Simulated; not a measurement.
CH5AlNO at 2 levels of theory: results, times and hardware

CH5AlNO (SMILES N[CH2][Al+][OH]) has 9 atoms, and is taken here with a charge of +1 and with spin multiplicity 1. A run at the r²SCAN-D4/def2-SVP level (85 basis functions) finished in 1.1 s, on 2 threads of an Arm Neoverse V2.

Neighbour distances include: Al–O 1.61 Å, Al–C 2.19 Å, C–N 1.37 Å, O–H 0.96 Å. Single points, run with an electronic-structure code. Each run used 2 threads of an Arm Neoverse V2.

Method     Basis                    Energy (hartree)  Wall time  Notes
r²SCAN-D4  def2-SVP (85 functions)  −412.95936        1.1 s      no search from other starts
HF         STO-3G (29 functions)    −406.73857        0.08 s

No cost ratio is given, since the runs differ in settings.

The r²SCAN-D4/def2-SVP run was launched with:
    dft run input.yaml --threads 2 --pin off --max-ram 4350MiB --events-out events.jsonl --progress --plain --runs-dir runs

Each time is the wall time of a single run on a shared host, where other jobs can slow it. The times of the program are those of a development build of December 2026. Unless noted, its times include a search for a lower state from other starts. Results belong to these settings; their convergence is not shown here.
